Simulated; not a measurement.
# Ge24PH34: results and run times by method

Ge24PH34 has 59 atoms, and is taken here as neutral and with spin multiplicity 2. A run at the PBE0-D4/def2-SVP level (956 basis functions) needed 33 s, on one NVIDIA H100 GPU and 11 threads of an AMD EPYC 7R13 (Zen 3), building on an earlier run. Every run below took under a minute.

Neighbour distances: Ge–Ge 2.44 to 2.59 Å, Ge–P 2.34 to 2.35 Å, Ge–H 1.56 to 1.58 Å. Single points, computed with an electronic-structure code. Settings: unrestricted; no search from other starts; density fitting. Each one ran with one NVIDIA H100 GPU and 11 threads of an AMD EPYC 7R13 (Zen 3).

| Method | Basis | Energy (hartree) | Dipole (D) | Wall time | Notes |
| --- | --- | --- | --- | --- | --- |
| PBE-D4 | def2-SVP (956 functions) | −50196.39055 | – | 18 s | started from an earlier run |
| r²SCAN-D4 | def2-SVP (956 functions) | −50203.96090 | 2.09 | 21 s | started from an earlier run; also forces |
| HF | 6-31G (729 functions) | −50161.32457 | – | 30 s |  |
| B3LYP-D4 | 6-31G (729 functions) | −50203.14678 | – | 27 s |  |
| PBE0-D4 | def2-SVP (956 functions) | −50197.76711 | – | 33 s | started from an earlier run |

No ratio to PBE-D4/def2-SVP is drawn for r²SCAN-D4/def2-SVP, B3LYP-D4/6-31G or PBE0-D4/def2-SVP, because of different settings or a start from an earlier run.

The PBE0-D4/def2-SVP run was launched with `dft run in.yaml --threads 11 --pin off --events-out ev --progress --plain --max-ram 174080MiB --backend cuda --devices 0, --max-vram 75GiB`.

Each time is the wall time of a single run on a shared host, where other jobs can slow it. The program was a development build of December 2026, and later builds may differ in speed. Results belong to these settings; their convergence is not shown here.
